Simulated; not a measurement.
# How long does CCSD(T) take for C3H9NOSi?

C3H9NOSi (SMILES NC1CC([SiH3])O1) has 15 atoms, and is taken here as neutral and with spin multiplicity 1. A run at the CCSD(T)/def2-SVP level (133 basis functions) needed 66 s, on 2 threads of an AMD EPYC (Zen 3). Every run below took under five minutes.

Neighbour distances include: Si–C 1.90 Å, C–O 1.45 to 1.46 Å, C–N 1.41 Å, C–C 1.54 to 1.55 Å. Single points, computed with an electronic-structure code. Hardware for each run: 2 threads of an AMD EPYC (Zen 3).

| Method | Basis | Energy (hartree) | Correlation energy (hartree) | Wall time | Notes |
| --- | --- | --- | --- | --- | --- |
| MP2 | def2-TZVPP (323 functions) | −538.22990 | −1.08001 | 29 s | 10 frozen orbitals |
| CCSD(T) | def2-SVP (133 functions) | −537.72381 | −0.96184 | 66 s | 10 frozen orbitals |

No ratio is drawn from the two times, since the runs differ in settings.

Another geometry was used too. Neighbour distances include: Si–C 1.90 Å, C–O 1.41 to 1.45 Å, C–N 1.44 Å, C–C 1.53 Å. Single point, computed with an electronic-structure code. Settings: def2-SVP (133 functions); no search from other starts. r²SCAN-D4 took 6.3 s on 2 threads of an AMD EPYC (Zen 3). Result: energy −538.70100 hartree, HOMO–LUMO gap 6.29 eV.

The CCSD(T)/def2-SVP run was launched with `dft run input.yaml --threads 2 --pin off --max-ram 5220MiB --events-out events.jsonl --progress --plain --runs-dir runs`.

Times are wall-clock times, each measured once on a shared host, where other jobs can slow it. The program was a development build of December 2026, and later builds may differ in speed. Unless noted, its times include a search for a lower state from other starts. Results belong to these settings; their convergence is not shown here.
